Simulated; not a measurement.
Timings for Si3H4: r²SCAN, CCSD(T) and more

Si3H4 has 7 atoms, and is taken here with a charge of +1 and with spin multiplicity 2. A run at the CCSD(T)/def2-SVP level (74 basis functions) finished in 11 s, on 1 thread of an Intel Xeon Platinum 8375C (Ice Lake). Every run below took under a minute.

Neighbour distances: Si–Si 2.34 to 2.38 Å, Si–H 1.50 to 1.51 Å. Single points, computed with an electronic-structure code. Settings: unrestricted. Hardware for each run: 1 thread of an Intel Xeon Platinum 8375C (Ice Lake).

Method   Basis                       Energy (hartree)  Correlation energy (hartree)  Wall time  Notes
PBE0     def2-TZVPD (165 functions)  −870.15709        –                             16 s       also forces
MP2      def2-TZVPP (182 functions)  −869.09880        −0.28608                      23 s       15 frozen orbitals
CCSD(T)  def2-SVP (74 functions)     −868.81017        −0.30496                      11 s       15 frozen orbitals

No ratio to PBE0/def2-TZVPD is drawn for MP2/def2-TZVPP or CCSD(T)/def2-SVP, since the runs differ in settings. ⟨S²⟩ of the unrestricted determinant reaches 0.97, against 0.75 for a pure spin state. The T1 diagnostic reaches 0.048, so coupled cluster is less dependable here than usual.

Another geometry was used too. Neighbour distances: Si–Si 2.27 to 2.38 Å, Si–H 1.47 to 1.50 Å. Single point, computed with an electronic-structure code. Settings: def2-SVP (74 functions); unrestricted; no search from other starts. r²SCAN-D4 took 2.8 s on 1 thread of an Intel Xeon Platinum 8375C (Ice Lake). Result: energy −870.13600 hartree.

The CCSD(T)/def2-SVP run was launched with:
    dft run input.yaml --threads 1 --pin off --max-ram 2610MiB --events-out events.jsonl --progress --plain --runs-dir runs

Times are wall-clock times, each measured once on a shared host, where other jobs can slow it. The times of the program are those of a development build of December 2026. Unless noted, its times include a search for a lower state from other starts. The results hold for the settings shown, and need not be converged.
